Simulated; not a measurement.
# Timings for BNH6S: PBE and PBE0

BNH6S has 9 atoms, and is taken here as neutral and with spin multiplicity 1. A geometry optimisation at the PBE0/def2-SVP level (76 basis functions) finished in 55 s, on 1 thread of an Arm Neoverse V1. Every run below took under a minute.

Neighbour distances at the start include: B–S 1.86 Å, B–N 1.39 Å, S–H 1.35 Å, N–H 1.01 Å. No bond of normal length joins BNH4S and H2, which come within 2.35 Å. Geometry optimisation, run with an electronic-structure code. Settings: def2-SVP (76 functions). PBE0 took 55 s on 1 thread of an Arm Neoverse V1. Result: energy −481.01015 hartree, dipole 3.10 D.

Neighbour distances at the start include: B–S 1.87 Å, B–N 1.40 Å, S–H 1.37 Å, N–H 1.02 Å. No bond of normal length joins BNH4S and H2, which come within 2.36 Å. Geometry optimisation, computed with an electronic-structure code. Settings: def2-SVP (76 functions). PBE took 42 s on 1 thread of an Arm Neoverse V1. Result: energy −480.95967 hartree, dipole 3.09 D.

The PBE0 run was launched with `dft run input.yaml --threads 1 --pin off --max-ram 2048MiB --backend cpu --events-out ev --progress --plain --runs-dir out`.

Times are wall-clock times, each measured once on a host shared with other jobs, which makes it rough. The program was a development build of December 2026, and later builds may differ in speed. Unless noted, its times include a search for a lower state from other starts. The results hold for the settings shown, and need not be converged.
